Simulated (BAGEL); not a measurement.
# How long does B3LYP take for GeBrF2?

GeBrF2 has 4 atoms, and is taken here with a charge of +1 and with spin multiplicity 1. A run at the B3LYP/aug-cc-pVDZ level (118 basis functions) needed 16 s in BAGEL, on 1 thread of an Arm Neoverse V2.

Neighbour distances: Ge–Br 2.30 Å, Ge–F 1.73 Å. Single points, run with BAGEL 1.2.2. Settings: aug-cc-pVDZ (118 functions); density fitting with qzvpp-jkfit. Each one ran with 1 thread of an Arm Neoverse V2.

| Method | Energy (hartree) | HOMO–LUMO gap (eV) | Wall time |
| --- | --- | --- | --- |
| HF | −4846.33953 | 9.25 | 5.4 s |
| B3LYP | −4850.58868 | 2.55 | 16 s |
| PBE0 | −4849.76996 | 3.05 | 17 s |

On like hardware and at like settings, PBE0 took about 3.1 times as long as HF.

The B3LYP run was launched with `BAGEL_NUM_THREADS=1 BAGEL input.json > input.out`.

Each time is the wall time of a single run on a shared host, where other jobs can slow it. Results belong to these settings; their convergence is not shown here.
